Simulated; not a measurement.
# What r²SCAN and CCSD(T) cost for C4H2F2Sn

C4H2F2Sn has 9 atoms, and is taken here as neutral and with spin multiplicity 1. A run at the CCSD(T)/def2-SVP level (120 basis functions) needed 41 s, on 2 threads of an Arm Neoverse V2. Every run below took under a minute.

Neighbour distances include: Sn–F 1.96 Å, Sn–C 2.18 Å, C–F 1.30 Å, C–C 1.33 to 1.50 Å. Single points, computed with an electronic-structure code. Settings: core potential. Each one ran with 2 threads of an Arm Neoverse V2.
- MP2 (def2-TZVPP, 264 functions; 10 frozen orbitals): 13 s; energy −566.32662 hartree, correlation energy −1.41091 hartree
- CCSD(T) (def2-SVP, 120 functions; 10 frozen orbitals): 41 s; energy −565.50918 hartree, correlation energy −1.03017 hartree

No ratio is drawn from the two times, since the runs differ in settings.

Another geometry was used too. Neighbour distances include: Sn–F 2.05 Å, Sn–C 2.23 Å, C–F 1.32 Å, C–C 1.31 to 1.52 Å. Single point, computed with an electronic-structure code. Settings: def2-SVP (120 functions); no search from other starts; core potential. r²SCAN-D4 took 2.8 s on 2 threads of an Arm Neoverse V2. Result: energy −567.15008 hartree, HOMO–LUMO gap 1.84 eV.

The CCSD(T)/def2-SVP run was launched with `dft run input.yaml --threads 2 --pin off --max-ram 5220MiB --events-out events.jsonl --progress --plain --runs-dir runs`.

Each time is the wall time of a single run on a host shared with other jobs, which makes it rough. The times of the program are those of a development build of December 2026. Unless noted, its times include a search for a lower state from other starts. The results hold for the settings shown, and need not be converged.
